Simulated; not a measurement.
# CH4AlS at 6 levels of theory: results, times and hardware

CH4AlS has 7 atoms, and is taken here as neutral and with spin multiplicity 2. A run at the CCSD(T)/def2-TZVPP level (171 basis functions) finished in 64 s, on 2 threads of an Arm Neoverse V2. Every run below took under five minutes.

Neighbour distances include: Al–S 2.19 Å, Al–C 1.92 Å, S–H 1.34 Å, Al–H 1.58 Å. Single points, run with an electronic-structure code. Settings: def2-TZVPP (171 functions); unrestricted. Each one ran with 2 threads of an Arm Neoverse V2.
- PBE-D4: 2.6 s; energy −680.78380 hartree
- r²SCAN-D4: 6.5 s; energy −681.07574 hartree
- B3LYP-D4: 3.8 s; energy −681.20527 hartree
- PBE0-D4: 3.7 s; energy −680.84956 hartree
- ωB97M-V: 12 s; energy −681.08302 hartree
- CCSD(T) (11 frozen orbitals): 64 s; energy −680.15035 hartree, correlation energy −0.46080 hartree

No ratio to PBE-D4 is drawn for the higher levels, because of different settings or searches for a lower state.

The CCSD(T) run was launched with `dft run in.yaml --threads 2 --pin off --events-out ev --progress --plain --max-ram 4352MiB`.

Times are wall-clock times, each measured once on a shared host, where other jobs can slow it. The times of the program are those of a development build of December 2026. Unless noted, its times include a search for a lower state from other starts. The results hold for the settings shown, and need not be converged.
